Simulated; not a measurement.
# The cost of calculations on CH6AlCuN

CH6AlCuN has 10 atoms, and is taken here with a charge of +1 and with spin multiplicity 1. A run at the r²SCAN-D4/def2-SVP level (107 basis functions) finished in 2.4 s, on 2 threads of an Intel Xeon Platinum 8259CL (Cascade Lake). Every run below took under ten seconds.

Neighbour distances include: Cu–Al 2.41 Å, Cu–N 1.97 Å, Al–N 1.84 Å, Al–C 1.96 Å. Single points, computed with an electronic-structure code. Each run used 2 threads of an Intel Xeon Platinum 8259CL (Cascade Lake).

| Method | Basis | Energy (hartree) | HOMO–LUMO gap (eV) | Wall time | Notes |
| --- | --- | --- | --- | --- | --- |
| r²SCAN-D4 | def2-SVP (107 functions) | −1978.71254 | 3.34 | 2.4 s | no search from other starts |
| HF | STO-3G (43 functions) | −1953.83649 | – | 2.4 s |  |

No cost ratio is given, since the runs differ in settings.

The r²SCAN-D4/def2-SVP run was launched with `dft run input.yaml --threads 2 --pin off --max-ram 4350MiB --events-out events.jsonl --progress --plain --runs-dir runs`.

Each time is the wall time of a single run on a shared host, where other jobs can slow it. The program was a development build of December 2026, and later builds may differ in speed. Unless noted, its times include a search for a lower state from other starts. Results belong to these settings; their convergence is not shown here.
